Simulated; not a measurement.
# What PBE and r²SCAN cost for HfS2

The system is a crystal of composition HfS2. A relaxation of cell and atoms at the r²SCAN level (6 atoms, 6×6×4 k mesh) finished in 77 s, on 1 thread of a virtual AMD Turin (Zen 5). Every run below took under five minutes.

Starting cell: 6 atoms, space group P4_2/nmc, edges of 4.150, 4.150 and 6.036 Å, angles of 90°, 17.33 Å³ per atom. Relaxation of cell and atoms, computed with an electronic-structure code. Settings: plane waves to 500 eV with PAW; a 6×6×4 k mesh; no spin polarisation. r²SCAN took 77 s on 1 thread of a virtual AMD Turin (Zen 5). Result: relaxed volume 20.46 Å³/atom, gap 1.06 eV.

Starting cell: 6 atoms, space group P4_2/nmc, edges of 4.182, 4.182 and 6.108 Å, angles of 90°, 17.80 Å³ per atom. Relaxation of cell and atoms, computed with an electronic-structure code. Settings: plane waves to 420 eV with PAW; a 6×6×4 k mesh; no spin polarisation. PBE took 43 s on 1 thread of an Arm Neoverse V2. Result: relaxed volume 20.61 Å³/atom, gap 0.69 eV.

The r²SCAN run was launched with `dft run input.yaml --threads 1 --pin off --max-ram 2560MiB --backend cpu --events-out ev --progress --plain --runs-dir out`.

Times are wall-clock times, each measured once on a host shared with other jobs, which makes it rough. The program was a development build of December 2026, and later builds may differ in speed. Gaps are read on the k mesh, which can miss the band edges. The results hold for the settings shown, and need not be converged.
